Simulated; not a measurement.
# C2H4Ga2 at 2 levels of theory: results, times and hardware

C2H4Ga2 has 8 atoms, and is taken here as neutral and with spin multiplicity 1. A run at the r²SCAN-D4/def2-SVP level (112 basis functions) finished in 1.4 s, on 2 threads of an Intel Xeon 6975P-C (Granite Rapids). Every run below took under ten seconds.

Neighbour distances: Ga–Ga 3.01 Å, Ga–C 2.14 Å, C–C 1.34 Å, C–H 1.09 to 1.10 Å. No bond of normal length joins C2H3Ga2 and H, which come within 2.00 Å. Single points, computed with an electronic-structure code. Hardware for each run: 2 threads of an Intel Xeon 6975P-C (Granite Rapids).

| Method | Basis | Energy (hartree) | HOMO–LUMO gap (eV) | Wall time | Notes |
| --- | --- | --- | --- | --- | --- |
| r²SCAN-D4 | def2-SVP (112 functions) | −3927.61747 | 2.37 | 1.4 s | no search from other starts |
| HF | STO-3G (50 functions) | −3878.63782 | – | 3.9 s |  |

No ratio is drawn from the two times, since the runs differ in settings.

The r²SCAN-D4/def2-SVP run was launched with `dft run input.yaml --threads 2 --pin off --max-ram 4350MiB --events-out events.jsonl --progress --plain --runs-dir runs`.

Each time is the wall time of a single run on a host shared with other jobs, which makes it rough. The program was a development build of December 2026, and later builds may differ in speed. Unless noted, its times include a search for a lower state from other starts. The results hold for the settings shown, and need not be converged.
